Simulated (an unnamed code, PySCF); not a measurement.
# C2H6SZn: results and run times by method

C2H6SZn has 10 atoms, and is taken here with a charge of +1 and with spin multiplicity 2.

Neighbour distances: Zn–S 2.19 Å, Zn–C 1.94 Å, C–S 1.85 Å, C–H 1.11 Å. Single points, run with the unnamed code. Settings: def2-TZVP (183 functions); unrestricted; no search from other starts; started from an earlier run. Each one ran with 4 threads of an Arm Neoverse V1.

| Method | Energy (hartree) | Wall time |
| --- | --- | --- |
| PBE-D4 | −2256.61549 | 6.0 s |
| r²SCAN-D4 | −2257.07098 | 16 s |
| PBE0-D4 | −2256.67742 | 5.5 s |

No ratio to PBE-D4 is drawn for r²SCAN-D4 or PBE0-D4, because of a start from an earlier run.

Another geometry was used too. Neighbour distances: Zn–S 2.30 Å, Zn–C 2.03 Å, C–S 1.83 Å, C–H 1.08 to 1.09 Å. Single point, run with PySCF 2.14.0. Settings: cc-pVDZ (119 functions); unrestricted; MP2 (12 frozen orbitals) on 1 thread of an Arm Neoverse V1. Result: energy −2255.35243 hartree, correlation energy −1.03453 hartree.

The MP2/cc-pVDZ run was launched with `OMP_NUM_THREADS=1 python job.py`.

Each time is the wall time of a single run on a host shared with other jobs, which makes it rough. The times of the unnamed code are those of a development build of December 2026. Results belong to these settings; their convergence is not shown here.
